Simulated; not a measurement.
# The cost of calculations on Ga47N48

The system is a supercell of composition Ga47N48 with a charge of −3 per cell. A run at the HSE06 level (95 atoms, 1×1×1 shifted k mesh) took 31 s, on one NVIDIA H100 GPU and 4 threads of an AMD EPYC 7R13 (Zen 3), building on an earlier run.

Cell: 95 atoms, edges of 11.150, 11.150 and 10.487 Å, angles of 90°, 90° and 120°, 11.88 Å³ per atom. Single points with forces, computed with an electronic-structure code. Settings: a 1×1×1 shifted k mesh; no spin polarisation. Each run used one NVIDIA H100 GPU and 4 threads of an AMD EPYC 7R13 (Zen 3).

| Method | Basis | Gap (eV) | Largest force (eV/Å) | Wall time | Notes |
| --- | --- | --- | --- | --- | --- |
| PBE | PAW (an earlier set), 420 eV | 2.19 | 0.006 | 2.7 s | started from an earlier run |
| r²SCAN | PAW (an earlier set), 500 eV | 2.58 | 0.254 | 3.8 s |  |
| HSE06 | PAW (an earlier set), 420 eV | 3.45 | 0.344 | 31 s | started from an earlier run; also populations and analysis of states |

No ratio to PBE is drawn for r²SCAN or HSE06, since the runs differ in settings. From PBE to HSE06 the gap goes from 2.19 to 3.45 eV.

Each time is the wall time of a single run on a shared host, where other jobs can slow it. Other jobs may have used the GPU too. The program was a development build of December 2026, and later builds may differ in speed. Gaps lie between the cell's highest filled and lowest empty level on the k mesh. Results belong to these settings; their convergence is not shown here.
